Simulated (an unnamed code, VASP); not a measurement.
# What r²SCAN cost for Mo3Se2S4

The system is a crystal of composition Mo3Se2S4. A relaxation of cell and atoms at the r²SCAN+rVV10 level (9 atoms, 8×8×8 k mesh) finished in 3.3 min in the unnamed code, on 4 threads of an Arm Neoverse V2.

Starting cell: 9 atoms, space group Immm, edges of 10.387 Å, angles of 162.9°, 143.2° and 40.8°, 21.90 Å³ per atom. Relaxation of cell and atoms, run with the unnamed code. Settings: plane waves to 500 eV with PAW; an 8×8×8 k mesh; no spin polarisation. r²SCAN+rVV10 took 3.3 min on 4 threads of an Arm Neoverse V2. Result: relaxed volume 22.53 Å³/atom, no gap.

The cell is the same as at the start above. Single point with forces and stress, run with VASP 6.6.1. Settings: plane waves to 500 eV with PAW (Mo_sv, S, Se); a 6×6×6 k mesh; no spin polarisation; PBEsol, with 1 MPI rank on an AMD EPYC (Zen 5). Result: no gap, pressure 0.1 GPa, largest force 0.045 eV/Å.

The r²SCAN+rVV10 run was launched with `dft run input.yaml --threads 4 --pin off --max-ram 4608MiB --backend cpu --events-out ev --progress --plain --runs-dir out`.

Each time is the wall time of a single run on a host shared with other jobs, which makes it rough. The times of the unnamed code are those of a development build of December 2026. The results hold for the settings shown, and need not be converged.
